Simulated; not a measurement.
# What PBE and HSE06 cost for B3As2P

The system is a crystal of composition B3As2P. A run at the HSE06 level (6 atoms, 6×6×6 k mesh) took 6.9 min, on 4 threads of an AMD EPYC (Zen 3).

Cell: 6 atoms, space group I-4m2, edges of 7.436 Å, angles of 154.2°, 154.2° and 36.8°, 12.98 Å³ per atom. Single points with forces, stress and bands on a path, computed with an electronic-structure code. Settings: no spin polarisation. Hardware for each run: 4 threads of an AMD EPYC (Zen 3).

| Method | Basis | k mesh | Gap (eV) | Pressure (GPa) | Largest force (eV/Å) | Wall time | Notes |
| --- | --- | --- | --- | --- | --- | --- | --- |
| PBE | PAW, 420 eV | 10×10×10 | 1.05 | 1.9 | 0.082 | 13 s |  |
| r²SCAN | PAW, 500 eV | 10×10×10 | 1.21 | 0.0 | 0.003 | 30 s | also fields on a grid |
| HSE06 | PAW, 420 eV | 6×6×6 | 1.73 | −1.2 | 0.017 | 6.9 min |  |
| PBE0 | PAW, 420 eV | 6×6×6 | 2.40 | −1.3 | 0.019 | 8.3 min |  |

No ratio to PBE is drawn for r²SCAN, HSE06 or PBE0, since the runs differ in settings.

Starting cell: 6 atoms, space group I-4m2, edges of 3.324, 3.324 and 7.434 Å, angles of 102.9°, 102.9° and 90°, 12.99 Å³ per atom. Relaxation of cell and atoms, run with an electronic-structure code. Further output: populations and fields on a grid. Settings: plane waves to 500 eV with PAW; an 8×8×8 k mesh; no spin polarisation. r²SCAN took 42 s on 2 threads of an Intel Xeon 6975P-C (Granite Rapids). Result: relaxed volume 12.98 Å³/atom, gap 1.21 eV.

The HSE06 run was launched with `dft run input.yaml --threads 4 --pin off --max-ram 6451MiB --backend cpu --events-out ev --progress --plain --runs-dir out`.

Each time is the wall time of a single run on a shared host, where other jobs can slow it. The times of the program are those of a development build of December 2026. Gaps are read on the k mesh, which can miss the band edges. Results belong to these settings; their convergence is not shown here.
